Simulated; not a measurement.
# Timings for Zr32O63: PBE, HSE06 and more

The system is a supercell of composition Zr32O63. A run at the HSE06 level (95 atoms, 1×1×1 k mesh) took 2.8 min, on 8 threads of an Arm Neoverse V2, building on an earlier run. Every run below took under five minutes.

Cell: 95 atoms, edges of 10.241, 10.241 and 10.568 Å, angles of 90°, 11.67 Å³ per atom. Single points with forces, computed with an electronic-structure code. Settings: no spin polarisation. Each run used 8 threads of an Arm Neoverse V2.

| Method | Basis | k mesh | Gap (eV) | Largest force (eV/Å) | Wall time | Notes |
| --- | --- | --- | --- | --- | --- | --- |
| PBE | PAW (an earlier set), 420 eV | 2×2×2 shifted | 1.36 | 0.065 | 98 s | started from an earlier run; also populations and analysis of states |
| r²SCAN | PAW (an earlier set), 500 eV | 1×1×1 | 1.68 | 0.101 | 17 s |  |
| HSE06 | PAW (an earlier set), 420 eV | 1×1×1 | 2.32 | 0.153 | 2.8 min | started from an earlier run; also populations and analysis of states |

No ratio to PBE is drawn for r²SCAN or HSE06, since the runs differ in settings.

Another structure of this composition: 95 atoms, edges of 10.256, 10.423 and 10.590 Å, angles of 90°, 99.6° and 90°, 11.75 Å³ per atom. Single points with forces, populations and analysis of states, computed with an electronic-structure code. Settings: a 1×1×1 shifted k mesh; no spin polarisation; symmetry off. Hardware for each run: one NVIDIA H100 GPU and 4 threads of an AMD EPYC 7R13 (Zen 3).

| Method | Basis | Gap (eV) | Largest force (eV/Å) | Wall time | Notes |
| --- | --- | --- | --- | --- | --- |
| r²SCAN | PAW, 500 eV | 1.65 | 0.187 | 7.1 s |  |
| HSE06 | PAW, 420 eV | 2.30 | 0.220 | 58 s | also fields on a grid |

No ratio is drawn from the two times, since the runs differ in settings.

The HSE06 (CPU) run was launched with `dft run input.yaml --threads 8 --pin off --max-ram 19783MiB --backend cpu --events-out ev --progress --plain --runs-dir out`.

Each time is the wall time of a single run on a host shared with other jobs, which makes it rough. Other jobs may have used the GPU too. The program was a development build of December 2026, and later builds may differ in speed. Gaps lie between the cell's highest filled and lowest empty level on the k mesh. Results belong to these settings; their convergence is not shown here.
